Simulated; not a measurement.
# Al4B2 at 7 levels of theory: results, times and hardware

Al4B2 has 6 atoms, and is taken here as neutral and with spin multiplicity 5, which need not be its ground state. A run at the CCSD(T)/def2-TZVPP level (230 basis functions) needed 6.2 min, on 4 threads of an Intel Xeon Platinum 8581C (Emerald Rapids), building on an earlier run.

Neighbour distances: Al–Al 2.71 Å, Al–B 2.04 to 2.30 Å, B–B 1.62 Å. Single points, run with an electronic-structure code. Settings: unrestricted; no search from other starts; started from an earlier run. Each one ran with 4 threads of an Intel Xeon Platinum 8581C (Emerald Rapids).

| Method | Basis | Energy (hartree) | Correlation energy (hartree) | Wall time | Notes |
| --- | --- | --- | --- | --- | --- |
| PBE-D4 | def2-TZVP (210 functions) | −1018.72643 | – | 2.5 s |  |
| r²SCAN-D4 | def2-TZVP (210 functions) | −1019.18600 | – | 4.8 s |  |
| HF | def2-TZVP (210 functions) | −1016.90517 | – | 7.0 s |  |
| PBE0-D4 | def2-TZVP (210 functions) | −1018.80605 | – | 4.6 s |  |
| B2PLYP | def2-TZVP (210 functions) | −1018.78359 | – | 6.0 s | 22 frozen orbitals |
| MP2 | def2-TZVP (210 functions) | −1017.34622 | −0.44104 | 4.1 s | 22 frozen orbitals |
| CCSD(T) | def2-TZVPP (230 functions) | −1017.41540 | −0.50998 | 6.2 min | 22 frozen orbitals |

No ratio to PBE-D4/def2-TZVP is drawn for the higher levels, because of different settings or a start from an earlier run. ⟨S²⟩ of the unrestricted determinant reaches 6.18, against 6.00 for a pure spin state. The T1 diagnostic reaches 0.046, so coupled cluster is less dependable here than usual.

The CCSD(T)/def2-TZVPP run was launched with `dft run in.yaml --threads 4 --pin off --events-out ev --progress --plain --max-ram 4787MiB`.

Times are wall-clock times, each measured once on a host shared with other jobs, which makes it rough. The program was a development build of December 2026, and later builds may differ in speed. The results hold for the settings shown, and need not be converged.
